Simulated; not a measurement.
# BGeSiH2F at 2 levels of theory: results, times and hardware

BGeSiH2F has 6 atoms, and is taken here as neutral and with spin multiplicity 1. A run at the r²SCAN-D4/def2-SVP level (88 basis functions) needed 1.0 s, on 2 threads of an Intel Xeon Platinum 8488C (Sapphire Rapids). Every run below took under ten seconds.

Neighbour distances include: B–Ge 1.96 Å, Si–F 1.67 Å, B–Si 1.86 Å, Si–H 1.47 Å. Single points, computed with an electronic-structure code. Hardware for each run: 2 threads of an Intel Xeon Platinum 8488C (Sapphire Rapids).

| Method | Basis | Energy (hartree) | Wall time | Notes |
| --- | --- | --- | --- | --- |
| r²SCAN-D4 | def2-SVP (88 functions) | −2491.81621 | 1.0 s | no search from other starts |
| HF | STO-3G (39 functions) | −2460.78257 | 0.20 s |  |

No ratio is drawn from the two times, since the runs differ in settings.

The r²SCAN-D4/def2-SVP run was launched with `dft run input.yaml --threads 2 --pin off --max-ram 4350MiB --events-out events.jsonl --progress --plain --runs-dir runs`.

Each time is the wall time of a single run on a host shared with other jobs, which makes it rough. The program was a development build of December 2026, and later builds may differ in speed. Unless noted, its times include a search for a lower state from other starts. The results hold for the settings shown, and need not be converged.
